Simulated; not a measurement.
# What r²SCAN and CCSD(T) cost for CH4BGaO

CH4BGaO has 8 atoms, and is taken here as neutral and with spin multiplicity 1. A run at the CCSD(T)/def2-TZVP level (165 basis functions) took 46 s, on 2 threads of an Arm Neoverse V1. Every run below took under a minute.

Neighbour distances include: Ga–O 1.79 Å, C–O 1.45 Å, B–O 1.62 Å, B–C 1.54 Å. Single points, computed with an electronic-structure code. Hardware for each run: 2 threads of an Arm Neoverse V1.

| Method | Basis | Energy (hartree) | Wall time | Notes |
| --- | --- | --- | --- | --- |
| r²SCAN-D4 | def2-SVP (94 functions) | −2064.98923 | 1.6 s | no search from other starts |
| HF | STO-3G (37 functions) | −2038.80976 | 0.48 s |  |

No ratio is drawn from the two times, since the runs differ in settings.

Another geometry was used too. Neighbour distances include: Ga–O 1.95 Å, C–O 1.47 Å, B–O 1.62 Å, B–C 1.55 Å. Single point, run with an electronic-structure code. Settings: def2-TZVP (165 functions). CCSD(T) (12 frozen orbitals) took 46 s on 2 threads of an Arm Neoverse V1. Result: energy −2063.81065 hartree, correlation energy −0.77038 hartree.

The CCSD(T)/def2-TZVP run was launched with `dft run input.yaml --threads 2 --pin off --max-ram 4350MiB --events-out events.jsonl --progress --plain --runs-dir runs`.

Each time is the wall time of a single run on a host shared with other jobs, which makes it rough. The times of the program are those of a development build of December 2026. Unless noted, its times include a search for a lower state from other starts. Results belong to these settings; their convergence is not shown here.
